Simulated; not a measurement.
C2H6AgS2 at 7 levels of theory: results, times and hardware

C2H6AgS2 (SMILES C[S][Ag-][S]C) has 11 atoms, and is taken here with a charge of −1 and with spin multiplicity 1. A run at the PBE0-D4/def2-SVPD level (176 basis functions) finished in 1.5 s, on 8 threads of an Arm Neoverse V1. Every run below took under a minute.

Neighbour distances: Ag–S 2.35 Å, C–S 1.82 Å, C–H 1.09 Å. Single points, computed with an electronic-structure code. Settings: core potential. Hardware for each run: 8 threads of an Arm Neoverse V1.

Method     Basis                      Energy (hartree)  Wall time  Notes
LDA        def2-TZVPPD                −1019.63638       1.4 s
PBE-D4     def2-TZVPPD                −1022.95584       2.2 s
r²SCAN-D4  def2-TZVPPD                −1023.33579       5.1 s
B3LYP-D4   def2-TZVPPD                −1023.49902       3.6 s
PBE0-D4    def2-SVPD (176 functions)  −1022.62272       1.5 s
ωB97M-V    def2-TZVPPD                −1023.22286       10 s
B2PLYP     def2-TZVPPD                −1022.96858       7.2 s      12 frozen orbitals

With matching settings and hardware, r²SCAN-D4/def2-TZVPPD took about 2.3 times as long as PBE-D4/def2-TZVPPD, ωB97M-V/def2-TZVPPD about 4.7 times and B2PLYP/def2-TZVPPD about 3.3 times. No ratio to PBE-D4/def2-TZVPPD is drawn for PBE0-D4/def2-SVPD, since the runs differ in settings.

The PBE0-D4/def2-SVPD run was launched with:
    dft run input.yaml --threads 8 --pin off --max-ram 22528MiB --backend cpu --events-out ev --progress --plain --runs-dir out

Each time is the wall time of a single run on a host shared with other jobs, which makes it rough. The times of the program are those of a development build of December 2026. Unless noted, its times include a search for a lower state from other starts. Results belong to these settings; their convergence is not shown here.
